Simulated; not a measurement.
# How long does CCSD(T) take for C2H3IO2Si?

C2H3IO2Si (SMILES O=CC1(I)O[SiH2]1) has 9 atoms, and is taken here as neutral and with spin multiplicity 1. A run at the CCSD(T)/def2-TZVPP level (258 basis functions) finished in 8.4 min, on 4 threads of an Arm Neoverse V1.

Neighbour distances include: C–I 2.12 Å, Si–O 1.67 Å, Si–C 1.83 Å, C–O 1.20 to 1.44 Å. Single points, computed with an electronic-structure code. Each one ran with 4 threads of an Arm Neoverse V1.

| Method | Basis | Energy (hartree) | Correlation energy (hartree) | HOMO–LUMO gap (eV) | Dipole (D) | Wall time | Notes |
| --- | --- | --- | --- | --- | --- | --- | --- |
| LDA | def2-TZVPP (258 functions) | −812.39504 | – | 3.21 | – | 2.2 s | core potential |
| BLYP-D4 | def2-TZVPP (258 functions) | −815.65485 | – | 3.30 | – | 3.1 s | core potential |
| B97M-V | def2-TZVPP (258 functions) | −815.60417 | – | 3.87 | – | 16 s | core potential |
| r²SCAN-D4 | def2-TZVPP (258 functions) | −815.71256 | – | 3.72 | 3.99 | 8.0 s | core potential; also forces |
| HF | STO-3G (59 functions) | −7360.46634 | – | – | 4.31 | 0.65 s | also forces |
| HSE06-D4 | def2-TZVPP (258 functions) | −815.36296 | – | 4.69 | – | 7.0 s | core potential |
| PBE0-D4 | def2-TZVPP (258 functions) | −815.38194 | – | 5.47 | – | 7.0 s | core potential |
| r²SCAN0-D4 | def2-TZVPP (258 functions) | −815.64354 | – | 5.72 | – | 9.5 s | core potential |
| PBE-QIDH | def2-TZVPP (258 functions) | −815.09860 | – | – | – | 12 s | 13 frozen orbitals; core potential |
| MP2 | def2-QZVPP (470 functions) | −814.51390 | −1.63235 | – | – | 47 s | 13 frozen orbitals; core potential |
| RPA@PBE | def2-TZVPP (258 functions) | −814.80539 | −2.02641 | – | – | 13 s | 13 frozen orbitals; core potential |
| CCSD(T) | def2-TZVPP (258 functions) | −814.29438 | −1.43366 | – | – | 8.4 min | 13 frozen orbitals; core potential |

On like hardware and at like settings, PBE-QIDH/def2-TZVPP took about 3.8 times as long as BLYP-D4/def2-TZVPP, RPA@PBE/def2-TZVPP about 4.3 times and CCSD(T)/def2-TZVPP about 160 times. No ratio to BLYP-D4/def2-TZVPP is drawn for r²SCAN-D4/def2-TZVPP, PBE0-D4/def2-TZVPP or MP2/def2-QZVPP, because of different settings or possibly different loads on the hosts.

The CCSD(T)/def2-TZVPP run was launched with `dft run in.yaml --threads 4 --pin off --events-out ev --progress --plain --max-ram 10444MiB`.

Each time is the wall time of a single run on a shared host, where other jobs can slow it. The program was a development build of December 2026, and later builds may differ in speed. Unless noted, its times include a search for a lower state from other starts. The results hold for the settings shown, and need not be converged.
